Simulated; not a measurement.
# Timings for C4H10Si2: r²SCAN, CCSD(T) and more

C4H10Si2 (SMILES C#CC[SiH](C)[SiH3]) has 16 atoms, and is taken here as neutral and with spin multiplicity 1. A run at the CCSD(T)/def2-SVP level (142 basis functions) finished in 15 s, on 2 threads of an Intel Xeon 6975P-C (Granite Rapids). Every run below took under a minute.

Neighbour distances include: Si–Si 2.35 Å, Si–C 1.88 to 1.91 Å, C–C 1.21 to 1.45 Å, Si–H 1.50 Å. Single points, computed with an electronic-structure code. Each run used 2 threads of an Intel Xeon 6975P-C (Granite Rapids).

| Method | Basis | Energy (hartree) | Correlation energy (hartree) | Wall time | Notes |
| --- | --- | --- | --- | --- | --- |
| MP2 | def2-TZVPP (348 functions) | −736.09007 | −0.90660 | 16 s | 14 frozen orbitals |
| CCSD(T) | def2-SVP (142 functions) | −735.65163 | −0.84587 | 15 s | 14 frozen orbitals |

No cost ratio is given, since the runs differ in settings.

Another geometry was used too. Neighbour distances include: Si–Si 2.32 Å, Si–C 1.91 to 1.93 Å, C–C 1.20 to 1.44 Å, Si–H 1.46 to 1.48 Å. Single point, computed with an electronic-structure code. Settings: def2-SVP (142 functions); no search from other starts. r²SCAN-D4 took 2.7 s on 2 threads of an Intel Xeon 6975P-C (Granite Rapids). Result: energy −736.90944 hartree, HOMO–LUMO gap 6.01 eV.

The CCSD(T)/def2-SVP run was launched with `dft run input.yaml --threads 2 --pin off --max-ram 5220MiB --events-out events.jsonl --progress --plain --runs-dir runs`.

Times are wall-clock times, each measured once on a host shared with other jobs, which makes it rough. The times of the program are those of a development build of December 2026. Unless noted, its times include a search for a lower state from other starts. The results hold for the settings shown, and need not be converged.
